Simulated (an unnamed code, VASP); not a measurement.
# Cs7BSn8I24: results and run times by method

The system is a supercell of composition Cs7BSn8I24 with a charge of +1 per cell. A run at the HSE06 level (40 atoms, 1×1×1 shifted k mesh) finished in 53 s in the unnamed code, on one NVIDIA GB200 GPU and 8 threads of an Arm Neoverse V2.

Cell: 40 atoms, edges of 12.314 Å, angles of 90°, 46.69 Å³ per atom. Single point with forces, populations and analysis of states, run with the unnamed code. Settings: plane waves to 420 eV with PAW; a 1×1×1 shifted k mesh; spin-polarised; symmetry off. HSE06 took 53 s on one NVIDIA GB200 GPU and 8 threads of an Arm Neoverse V2. Result: largest force 0.082 eV/Å.

At one k point in this cell, the results of HSE06 may be off.

The cell is the same as above. Single point with forces, stress and populations, computed with VASP 6.6.1. Settings: plane waves to 420 eV with PAW (B, Cs_sv, I, Sn_d); a 1×1×1 shifted k mesh; spin-polarised; symmetry off; PBEsol. Result: largest force 0.020 eV/Å, net moment 1.00 μB.

A busy host probably lengthened the run of PBEsol.

The HSE06 run was launched with `dft run in.yaml --threads 8 --pin off --max-ram 118750MiB --runs-dir r --events-out ev --progress --plain --backend cuda --devices 0, --max-vram 170GiB`.

Times are wall-clock times, each measured once on a shared host, where other jobs can slow it. Other jobs may have used the GPU too. The times of the unnamed code are those of a development build of December 2026. With spin, its times can include a search for a lower state. Results belong to these settings; their convergence is not shown here.
